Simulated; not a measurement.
# How long does CCSD(T) take for C3H4F2?

C3H4F2 has 9 atoms, and is taken here with a charge of −1 and with spin multiplicity 2. A run at the CCSD(T)/def2-SVP level (90 basis functions) finished in 56 s, on 1 thread of an Arm Neoverse V2. Every run below took under a minute.

Neighbour distances: C–F 1.39 Å, C–C 1.41 Å, C–H 1.10 Å. No bond of normal length joins C3H4F and F, which come within 1.79 Å. Single points, run with an electronic-structure code. Settings: def2-SVP (90 functions); unrestricted. Each run used 1 thread of an Arm Neoverse V2.
- PBE: 3.3 s; energy −315.73493 hartree
- HF: 1.2 s; energy −314.43607 hartree
- B3LYP: 4.5 s; energy −316.07808 hartree
- ωB97M-V: 19 s; energy −315.95387 hartree
- MP2 (5 frozen orbitals): 1.5 s; energy −315.20858 hartree, correlation energy −0.77251 hartree
- CCSD(T) (5 frozen orbitals): 56 s; energy −315.26905 hartree, correlation energy −0.83298 hartree

No ratio to PBE is drawn for the higher levels, because of different settings or searches for a lower state. MP2 gives 93 % of the correlation energy of CCSD(T).

The CCSD(T) run was launched with `dft run in.yaml --threads 1 --pin off --max-ram 3480MiB --events-out events.jsonl --progress --plain --runs-dir runs`.

Times are wall-clock times, each measured once on a shared host, where other jobs can slow it. The times of the program are those of a development build of December 2026. Unless noted, its times include a search for a lower state from other starts. The results hold for the settings shown, and need not be converged.
